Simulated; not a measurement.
C5H7Br: results and run times by method

C5H7Br (SMILES C=C(C)C(=C)Br) has 13 atoms, and is taken here as neutral and with spin multiplicity 1. A run at the r²SCAN-D4/def2-SVP level (137 basis functions) finished in 3.6 s, on 2 threads of an Arm Neoverse V1. Every run below took under ten seconds.

Neighbour distances: C–Br 1.92 Å, C–C 1.33 to 1.50 Å, C–H 1.08 to 1.09 Å. Single points, computed with an electronic-structure code. Each one ran with 2 threads of an Arm Neoverse V1.

Method     Basis                     Energy (hartree)  HOMO–LUMO gap (eV)  Wall time  Notes
r²SCAN-D4  def2-SVP (137 functions)  −2768.27345       4.28                3.6 s      no search from other starts
HF         STO-3G (50 functions)     −2735.69307       –                   0.32 s

No cost ratio is given, since the runs differ in settings.

The r²SCAN-D4/def2-SVP run was launched with:
    dft run input.yaml --threads 2 --pin off --max-ram 5220MiB --events-out events.jsonl --progress --plain --runs-dir runs

Each time is the wall time of a single run on a host shared with other jobs, which makes it rough. The program was a development build of December 2026, and later builds may differ in speed. Unless noted, its times include a search for a lower state from other starts. Results belong to these settings; their convergence is not shown here.
